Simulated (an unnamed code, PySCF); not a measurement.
# C6H8S at 3 levels of theory: results, times and hardware

C6H8S (SMILES C#CCCC(C)=S) has 15 atoms, and is taken here as neutral and with spin multiplicity 1. An NMR calculation at the PBE0 level (248 basis functions) took 75 s in PySCF, on 1 thread of an Arm Neoverse N1.

Neighbour distances: C–S 1.63 Å, C–C 1.20 to 1.55 Å, C–H 1.05 to 1.09 Å. NMR calculations, run with PySCF 2.14.0 (with in-house routines). Settings: density fitting. Each one ran with 1 thread of an Arm Neoverse N1.

| Method | Basis | Mean C shielding (ppm) | Mean H shielding (ppm) | HOMO–LUMO gap (eV) | Wall time | Notes |
| --- | --- | --- | --- | --- | --- | --- |
| B97-D | pcseg-1 (142 functions) | 98.3 | 28.74 | 2.45 | 20 s | continuum solvent, water |
| PBE0 | Sadlej pVTZ (248 functions) | 104.1 | 28.73 | 4.33 | 75 s | also field gradients and a triplet excitation |

No cost ratio is given, since the runs differ in settings.

Neighbour distances: C–S 1.63 Å, C–C 1.20 to 1.55 Å, C–H 1.05 to 1.09 Å. Single point, run with the unnamed code. Settings: def2-SVP (142 functions); no search from other starts; r²SCAN-D4. Result: energy −631.08952 hartree.

The r²SCAN-D4/def2-SVP run was launched with `dft run input.yaml --threads 4 --pin off --max-ram 7830MiB --events-out events.jsonl --progress --plain --runs-dir runs`.

Each time is the wall time of a single run on a host shared with other jobs, which makes it rough. The unnamed code was a development build of December 2026. The results hold for the settings shown, and need not be converged.
